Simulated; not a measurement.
# How long does CCSDT(Q) take for TiCl?

TiCl has 2 atoms, and is taken here with a charge of +1 and with spin multiplicity 5, which need not be its ground state. A run at the CCSDT(Q)/def2-TZVPP level (106 basis functions) took 53 s, on one NVIDIA H100 GPU and 2 threads of an AMD EPYC 7R13 (Zen 3). Every run below took under ten minutes.

Neighbour distances: Ti–Cl 2.61 Å. Single points, computed with an electronic-structure code.

| Method | Basis | Energy (hartree) | Correlation energy (hartree) | Wall time | Hardware | Notes |
| --- | --- | --- | --- | --- | --- | --- |
| PBE | def2-TZVPP (106 functions) | −1308.86391 | – | 12 s | 1 × NVIDIA H100 + 2 threads, AMD EPYC 7R13 (Zen 3) | unrestricted |
| r²SCAN | def2-TZVPP (106 functions) | −1309.22589 | – | 17 s | 1 × NVIDIA H100 + 2 threads, AMD EPYC 7R13 (Zen 3) | unrestricted; also forces |
| HF | def2-TZVPP (106 functions) | −1307.67681 | – | 43 s | 1 thread, AMD EPYC 7R13 (Zen 3) | unrestricted |
| B3LYP | def2-TZVPP (106 functions) | −1309.31858 | – | 4.4 s | 1 × NVIDIA H100 + 2 threads, AMD EPYC 7R13 (Zen 3) | unrestricted |
| PBE0 | def2-TZVPP (106 functions) | −1308.93770 | – | 6.5 s | 1 × NVIDIA H100 + 2 threads, AMD EPYC 7R13 (Zen 3) | unrestricted; also forces |
| ωB97X-V | def2-TZVPP (106 functions) | −1309.09319 | – | 12 s | 1 × NVIDIA H100 + 2 threads, AMD EPYC 7R13 (Zen 3) | unrestricted |
| B2PLYP | def2-TZVPP (106 functions) | −1308.91021 | – | 8.0 s | 1 × NVIDIA H100 + 2 threads, AMD EPYC 7R13 (Zen 3) | 14 frozen orbitals; unrestricted |
| RPA@PBE | def2-TZVPP (106 functions) | −1308.03250 | −0.39350 | 18 s | 1 × NVIDIA H100 + 2 threads, AMD EPYC 7R13 (Zen 3) | 14 frozen orbitals; unrestricted |
| CCSD(T) | def2-TZVPP (106 functions) | −1307.89074 | −0.21391 | 37 s | 1 × NVIDIA H100 + 2 threads, AMD EPYC 7R13 (Zen 3) | 14 frozen orbitals; unrestricted |
| CCSD(T) | def2-QZVPP (163 functions) | −1307.93864 | −0.23244 | 2.2 min | 1 × NVIDIA H100 + 2 threads, AMD EPYC 7R13 (Zen 3) | 14 frozen orbitals; unrestricted |
| CCSDT(Q) | def2-TZVPP (106 functions) | −1307.89215 | −0.21532 | 53 s | 1 × NVIDIA H100 + 2 threads, AMD EPYC 7R13 (Zen 3) | 14 frozen orbitals; unrestricted |
| CCSDTQ | def2-SVP (49 functions) | −1307.55607 | −0.15220 | 7.9 min | 1 × NVIDIA H100 + 2 threads, AMD EPYC 7R13 (Zen 3) | 14 frozen orbitals; restricted open-shell |

No ratio to PBE/def2-TZVPP is drawn for the higher levels, because of different settings or searches for a lower state. CCSDT(Q)/def2-TZVPP lies 1.41 millihartree below CCSD(T)/def2-TZVPP. The T1 diagnostic reaches 0.067, so coupled cluster is less dependable here than usual.

The CCSDT(Q)/def2-TZVPP run was launched with `dft run in.yaml --threads 2 --pin off --events-out ev --progress --plain --max-ram 15360MiB --backend cuda --devices 0, --max-vram 18GiB`.

Each time is the wall time of a single run on a host shared with other jobs, which makes it rough. Other jobs may have used the GPU too. The times of the program are those of a development build of December 2026. Unless noted, its times include a search for a lower state from other starts. The results hold for the settings shown, and need not be converged.
